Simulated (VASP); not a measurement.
# What PBE and r²SCAN cost for Zr4Mo4N4

The system is an interface cell of composition Zr4Mo4N4. A run at the r²SCAN+rVV10 level (12 atoms, 8×8×1 k mesh) finished in 1.9 h in VASP, with 1 MPI rank on an Intel Xeon.

Cell: 12 atoms, edges of 3.249, 3.249 and 26.667 Å, angles of 90°. Single point with forces, stress and fields on a grid, run with VASP 6.6.1. Settings: plane waves to 520 eV with PAW (Mo_sv, N, Zr_sv); a 7×7×1 k mesh; no spin polarisation. PBE took 7.0 min with 1 MPI rank on an Intel Xeon. Result: no gap, largest force 1.008 eV/Å.

The forces show that the atoms are well away from equilibrium.

Another structure of this composition: 12 atoms, edges of 3.237, 3.237 and 26.216 Å, angles of 90°. Single point with forces and stress, computed with VASP 6.6.1. Settings: plane waves to 580 eV with PAW (Mo_sv, N, Zr_sv); an 8×8×1 k mesh; no spin polarisation. r²SCAN+rVV10 took 1.9 h with 1 MPI rank on an Intel Xeon. Result: no gap, largest force 0.924 eV/Å.

The forces show that the atoms are well away from equilibrium. The time of r²SCAN+rVV10 includes a first step with PBE, which took 26 min.

Each step of the r²SCAN+rVV10 run was launched with `mpirun -np 1 vasp_std > vasp.out`.

Each time is the wall time of a single run on a host shared with other jobs, which makes it rough. Results belong to these settings; their convergence is not shown here.
